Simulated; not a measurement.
# What PBE and PBE0 cost for Ti2P2

Ti2P2 has 4 atoms, and is taken here as neutral and with spin multiplicity 3, which need not be its ground state. A run at the PBE0-D4/def2-TZVP level (164 basis functions) finished in 23 s, on 4 threads of an Arm Neoverse V2, building on an earlier run. Every run below took under a minute.

Neighbour distances: Ti–Ti 2.39 Å, Ti–P 2.29 Å. Single points, run with an electronic-structure code. Settings: unrestricted; no search from other starts. Each run used 4 threads of an Arm Neoverse V2.

| Method | Basis | Energy (hartree) | Wall time | Notes |
| --- | --- | --- | --- | --- |
| PBE-D4 | def2-TZVP (164 functions) | −2380.91978 | 3.3 s | started from an earlier run |
| revPBE-D4 | def2-TZVP (164 functions) | −2381.35293 | 3.2 s | started from an earlier run |
| r²SCAN-D4 | def2-TZVP (164 functions) | −2381.53254 | 11 s | started from an earlier run |
| HF | 6-31G (80 functions) | −2378.02261 | 4.2 s |  |
| B3LYP-D4 | 6-31G (80 functions) | −2381.45994 | 4.0 s |  |
| PBE0-D4 | def2-TZVP (164 functions) | −2380.95674 | 23 s | started from an earlier run |
| r²SCANh-D4 | def2-TZVP (164 functions) | −2381.48843 | 29 s | started from an earlier run |

With matching settings and hardware, B3LYP-D4/6-31G took about as long as HF/6-31G. No ratio to HF/6-31G is drawn for PBE0-D4/def2-TZVP or r²SCANh-D4/def2-TZVP, since the runs differ in settings. ⟨S²⟩ of the unrestricted determinant reaches 3.58, against 2.00 for a pure spin state.

The PBE0-D4/def2-TZVP run was launched with `dft run in.yaml --threads 4 --pin off --events-out ev --progress --plain --max-ram 4787MiB`.

Times are wall-clock times, each measured once on a host shared with other jobs, which makes it rough. The program was a development build of December 2026, and later builds may differ in speed. The results hold for the settings shown, and need not be converged.
